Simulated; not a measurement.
# How long does r²SCAN take for Cs2Pb2I6?

The system is a slab of composition Cs2Pb2I6. A relaxation of the atoms at the r²SCAN level (10 atoms, 4×4×1 k mesh) took 7.1 min, on 2 threads of an Arm Neoverse V1.

Starting cell: 10 atoms, edges of 6.337, 6.337 and 24.505 Å, angles of 90°. Relaxation of the atoms, computed with an electronic-structure code. Further output: fields on a grid. Settings: plane waves to 500 eV with PAW; a 4×4×1 k mesh; no spin polarisation. r²SCAN took 7.1 min on 2 threads of an Arm Neoverse V1. Result: gap 2.03 eV.

Another structure of this composition: 10 atoms, edges of 6.391, 6.391 and 29.561 Å, angles of 90°. Single point with forces and fields on a grid, computed with an electronic-structure code. Settings: plane waves to 420 eV with PAW; a 3×3×1 k mesh; no spin polarisation. PBE took 11 s on 4 threads of an Intel Xeon 6975P-C (Granite Rapids). Result: gap 2.72 eV, largest force 0.440 eV/Å.

The r²SCAN run was launched with `dft run input.yaml --threads 2 --pin off --max-ram 6144MiB --backend cpu --events-out ev --progress --plain --runs-dir out`.

Times are wall-clock times, each measured once on a shared host, where other jobs can slow it. The times of the program are those of a development build of December 2026. Gaps lie between the cell's highest filled and lowest empty level on the k mesh. Results belong to these settings; their convergence is not shown here.
